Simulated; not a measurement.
What HF and r²SCAN cost for GeSi3H2

GeSi3H2 has 6 atoms, and is taken here as neutral and with spin multiplicity 1. A run at the r²SCAN-D4/def2-SVP level (96 basis functions) needed 1.6 s, on 1 thread of an Intel Xeon 6975P-C (Granite Rapids). Every run below took under ten seconds.

Neighbour distances: Ge–Si 2.30 to 2.40 Å, Si–Si 2.23 to 2.60 Å, Si–H 1.49 Å. Single points, run with an electronic-structure code. Hardware for each run: 1 thread of an Intel Xeon 6975P-C (Granite Rapids).

Method     Basis                    Energy (hartree)  HOMO–LUMO gap (eV)  Wall time  Notes
r²SCAN-D4  def2-SVP (96 functions)  −2945.99648       1.20                1.6 s      no search from other starts
HF         STO-3G (47 functions)    −2909.55236       –                   0.32 s

No cost ratio is given, since the runs differ in settings.

The r²SCAN-D4/def2-SVP run was launched with:
    dft run input.yaml --threads 1 --pin off --max-ram 2610MiB --events-out events.jsonl --progress --plain --runs-dir runs

Each time is the wall time of a single run on a host shared with other jobs, which makes it rough. The program was a development build of December 2026, and later builds may differ in speed. Unless noted, its times include a search for a lower state from other starts. Results belong to these settings; their convergence is not shown here.
